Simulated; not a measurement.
# LiBe4: results and run times by method

The system is a crystal of composition LiBe4. A run at the r²SCAN level (5 atoms, 12×12×12 k mesh) finished in 15 s, on 1 thread of an Arm Neoverse V1. Every run below took under five minutes.

Cell: 5 atoms, space group R-3m, edges of 4.292 Å, angles of 50.4°, 8.64 Å³ per atom. Single points with forces and stress, run with an electronic-structure code. Settings: a 12×12×12 k mesh; no spin polarisation. Each one ran with 1 thread of an Arm Neoverse V1.

| Method | Basis | Gap (eV) | Pressure (GPa) | Largest force (eV/Å) | Wall time | Notes |
| --- | --- | --- | --- | --- | --- | --- |
| PBE | PAW, 420 eV | none | 0.0 | 0.004 | 98 s | also bands on a path, DOS, Bader charges and populations |
| r²SCAN | PAW, 500 eV | none | 0.2 | 0.027 | 15 s |  |

No cost ratio is given, since the runs differ in settings.

The r²SCAN run was launched with `dft run input.yaml --threads 1 --pin off --max-ram 2560MiB --backend cpu --events-out ev --progress --plain --runs-dir out`.

Each time is the wall time of a single run on a host shared with other jobs, which makes it rough. The program was a development build of December 2026, and later builds may differ in speed. The results hold for the settings shown, and need not be converged.
